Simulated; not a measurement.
# The cost of calculations on Hf3C2

The system is a crystal of composition Hf3C2. A run at the r²SCAN level (5 atoms, 12×12×12 k mesh) took 39 s, on 1 thread of an Intel Xeon 6975P-C (Granite Rapids).

Cell: 5 atoms, space group R-3m, edges of 8.202 Å, angles of 23.2°, 15.02 Å³ per atom. Single points with forces and stress, computed with an electronic-structure code. Settings: a 12×12×12 k mesh; no spin polarisation. Each one ran with 1 thread of an Intel Xeon 6975P-C (Granite Rapids).

| Method | Basis | Gap (eV) | Pressure (GPa) | Largest force (eV/Å) | Wall time | Notes |
| --- | --- | --- | --- | --- | --- | --- |
| PBE | PAW, 420 eV | none | 0.0 | 0.001 | 81 s | also bands on a path, DOS, Bader charges, populations and fields on a grid |
| r²SCAN | PAW, 500 eV | none | −1.5 | 0.051 | 39 s |  |

No cost ratio is given, since the runs differ in settings.

The r²SCAN run was launched with `dft run input.yaml --threads 1 --pin off --max-ram 2560MiB --backend cpu --events-out ev --progress --plain --runs-dir out`.

Times are wall-clock times, each measured once on a host shared with other jobs, which makes it rough. The times of the program are those of a development build of December 2026. The results hold for the settings shown, and need not be converged.
